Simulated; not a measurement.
# What HF and r²SCAN cost for C3H11BrSi2

C3H11BrSi2 (SMILES [SiH3]CCC[SiH2]Br) has 17 atoms, and is taken here as neutral and with spin multiplicity 1. A run at the r²SCAN-D4/def2-SVP level (165 basis functions) took 2.6 s, on 4 threads of an Arm Neoverse V1. Every run below took under ten seconds.

Neighbour distances include: Si–Br 2.22 Å, Si–C 1.89 to 1.90 Å, C–C 1.53 Å, Si–H 1.46 to 1.47 Å. Single points, computed with an electronic-structure code. Hardware for each run: 4 threads of an Arm Neoverse V1.

| Method | Basis | Energy (hartree) | Wall time | Notes |
| --- | --- | --- | --- | --- |
| r²SCAN-D4 | def2-SVP (165 functions) | −3273.40578 | 2.6 s | no search from other starts |
| HF | STO-3G (62 functions) | −3234.58163 | 0.30 s |  |

No ratio is drawn from the two times, since the runs differ in settings.

The r²SCAN-D4/def2-SVP run was launched with `dft run input.yaml --threads 4 --pin off --max-ram 7830MiB --events-out events.jsonl --progress --plain --runs-dir runs`.

Times are wall-clock times, each measured once on a shared host, where other jobs can slow it. The times of the program are those of a development build of December 2026. Unless noted, its times include a search for a lower state from other starts. The results hold for the settings shown, and need not be converged.
